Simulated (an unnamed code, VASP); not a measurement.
# What r²SCAN cost for Ba3BiP3

The system is a crystal of composition Ba3BiP3. A relaxation of cell and atoms at the r²SCAN+rVV10 level (7 atoms, 4×4×4 k mesh) took 67 s in the unnamed code, on 4 threads of an Arm Neoverse V1.

Starting cell: 7 atoms, space group R3m, edges of 6.580 Å, angles of 109.9°, 30.82 Å³ per atom. Relaxation of cell and atoms, computed with the unnamed code. Further output: fields on a grid. Settings: plane waves to 500 eV with PAW; a 4×4×4 k mesh; no spin polarisation. r²SCAN+rVV10 took 67 s on 4 threads of an Arm Neoverse V1. Result: relaxed volume 32.01 Å³/atom, gap 1.02 eV.

The cell is the same as at the start above. Single point with forces and stress, computed with VASP 6.6.1. Settings: plane waves to 500 eV with PAW (Ba_sv, Bi_d, P); a 4×4×4 k mesh; no spin polarisation; PBEsol. Result: gap 0.60 eV, pressure 0.7 GPa, largest force 0.057 eV/Å.

The r²SCAN+rVV10 run was launched with `dft run input.yaml --threads 4 --pin off --max-ram 4608MiB --backend cpu --events-out ev --progress --plain --runs-dir out`.

Each time is the wall time of a single run on a shared host, where other jobs can slow it. The times of the unnamed code are those of a development build of December 2026. Gaps are read on the k mesh, which can miss the band edges. The results hold for the settings shown, and need not be converged.
